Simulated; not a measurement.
# Timings for C3H6GaNS: r²SCAN, CCSD(T) and more

C3H6GaNS has 12 atoms, and is taken here as neutral and with spin multiplicity 1. A run at the CCSD(T)/def2-SVP level (136 basis functions) finished in 22 s, on 2 threads of an Intel Xeon Platinum 8375C (Ice Lake).

Neighbour distances include: Ga–S 2.70 Å, Ga–C 1.97 to 2.03 Å, C–S 1.88 Å, C–N 1.16 Å. Single points, run with an electronic-structure code. Hardware for each run: 2 threads of an Intel Xeon Platinum 8375C (Ice Lake).
- MP2 (def2-TZVPP, 298 functions; 18 frozen orbitals): 11 s; energy −2493.48269 hartree, correlation energy −1.09576 hartree
- CCSD(T) (def2-SVP, 136 functions; 18 frozen orbitals): 22 s; energy −2492.78986 hartree, correlation energy −0.98503 hartree

No ratio is drawn from the two times, since the runs differ in settings.

Another geometry was used too. Neighbour distances include: Ga–S 2.52 Å, Ga–C 2.01 to 2.07 Å, C–S 1.89 Å, C–N 1.15 Å. Single point, run with an electronic-structure code. Settings: def2-SVP (136 functions); no search from other starts. r²SCAN-D4 took 2.2 s on 2 threads of an Intel Xeon Platinum 8375C (Ice Lake). Result: energy −2495.06946 hartree, HOMO–LUMO gap 5.36 eV.

The CCSD(T)/def2-SVP run was launched with `dft run input.yaml --threads 2 --pin off --max-ram 5220MiB --events-out events.jsonl --progress --plain --runs-dir runs`.

Each time is the wall time of a single run on a host shared with other jobs, which makes it rough. The program was a development build of December 2026, and later builds may differ in speed. Unless noted, its times include a search for a lower state from other starts. The results hold for the settings shown, and need not be converged.
